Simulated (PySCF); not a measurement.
# The cost of calculations on CAgBrF3

CAgBrF3 has 6 atoms, and is taken here with a charge of +1 and with spin multiplicity 1. A run at the HSE06/def2-TZVP level (212 basis functions) took 19 s in PySCF, on 1 thread of an AMD EPYC 9R45 (Zen 5). Every run below took under a minute.

Neighbour distances: Ag–Br 2.60 Å, C–Br 2.03 Å, C–F 1.29 to 1.31 Å. Single points, computed with PySCF 2.14.0 (with in-house routines). Settings: def2-TZVP (212 functions); density fitting; core potential. Hardware for each run: 1 thread of an AMD EPYC 9R45 (Zen 5).

| Method | Energy (hartree) | HOMO–LUMO gap (eV) | Wall time |
| --- | --- | --- | --- |
| LDA | −3052.65265 | 3.37 | 15 s |
| CAM-B3LYP-D3(BJ) | −3058.67596 | 8.12 | 7.5 s |
| HSE06 | −3058.04946 | 5.05 | 19 s |
| PBE0-D3(BJ) | −3058.04512 | 5.86 | 6.1 s |

On like hardware and at like settings, PBE0-D3(BJ) took about 0.41 times as long as LDA. A ratio under one can come from fewer iterations or a quieter host.

Each time is the wall time of a single run on a shared host, where other jobs can slow it. The results hold for the settings shown, and need not be converged.
